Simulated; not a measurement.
# What PBE and PBE0 cost for CAlCl2N

CAlCl2N has 5 atoms, and is taken here with a charge of +1 and with spin multiplicity 2. A run at the PBE0-D4/def2-TZVP level (173 basis functions) took 5.5 s, on 4 threads of an Arm Neoverse V1, building on an earlier run. Every run below took under a minute.

Neighbour distances: Al–Cl 2.08 Å, Al–C 1.92 Å, C–N 1.17 Å. Single points, run with an electronic-structure code. Settings: def2-TZVP (173 functions); unrestricted; no search from other starts; started from an earlier run. Each run used 4 threads of an Arm Neoverse V1.
- PBE-D4: 6.5 s; energy −1254.86705 hartree
- r²SCAN-D4: 15 s; energy −1255.34046 hartree
- PBE0-D4: 5.5 s; energy −1254.93964 hartree

No ratio to PBE-D4 is drawn for r²SCAN-D4 or PBE0-D4, because of a start from an earlier run.

The PBE0-D4 run was launched with `dft run in.yaml --threads 4 --pin off --events-out ev --progress --plain --max-ram 3916MiB`.

Times are wall-clock times, each measured once on a shared host, where other jobs can slow it. The times of the program are those of a development build of December 2026. The results hold for the settings shown, and need not be converged.
